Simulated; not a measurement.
# The cost of calculations on BeGeH2

BeGeH2 has 4 atoms, and is taken here as neutral and with spin multiplicity 3, which need not be its ground state. A run at the CCSD(T)/def2-QZVPP level (185 basis functions) needed 58 s, on 1 thread of an Arm Neoverse V1. Every run below took under a minute.

Neighbour distances: Be–Ge 2.16 Å, Ge–H 1.54 Å. Single points, run with an electronic-structure code. Settings: def2-QZVPP (185 functions). Each one ran with 1 thread of an Arm Neoverse V1.

| Method | Energy (hartree) | Correlation energy (hartree) | Wall time | Notes |
| --- | --- | --- | --- | --- |
| BLYP | −2092.94402 | – | 6.5 s | unrestricted |
| PBE | −2092.54454 | – | 4.7 s | unrestricted |
| B97M-V | −2092.52092 | – | 19 s | unrestricted |
| r²SCAN | −2092.87705 | – | 13 s | unrestricted |
| HF | −2091.13810 | – | 8.0 s | unrestricted |
| B3LYP | −2092.95086 | – | 7.0 s | unrestricted |
| PBE0 | −2092.60425 | – | 8.5 s | unrestricted |
| ωB97M-V | −2092.75264 | – | 23 s | unrestricted |
| B2PLYP | −2092.45576 | – | 15 s | 15 frozen orbitals; unrestricted |
| CCSD(T) | −2091.29958 | −0.16513 | 58 s | 15 frozen orbitals; restricted open-shell |

No ratio to PBE is drawn for the higher levels, because of different settings or searches for a lower state.

The CCSD(T) run was launched with `dft run in.yaml --threads 1 --pin off --events-out ev --progress --plain --max-ram 2393MiB`.

Times are wall-clock times, each measured once on a shared host, where other jobs can slow it. The program was a development build of December 2026, and later builds may differ in speed. Unless noted, its times include a search for a lower state from other starts. The results hold for the settings shown, and need not be converged.
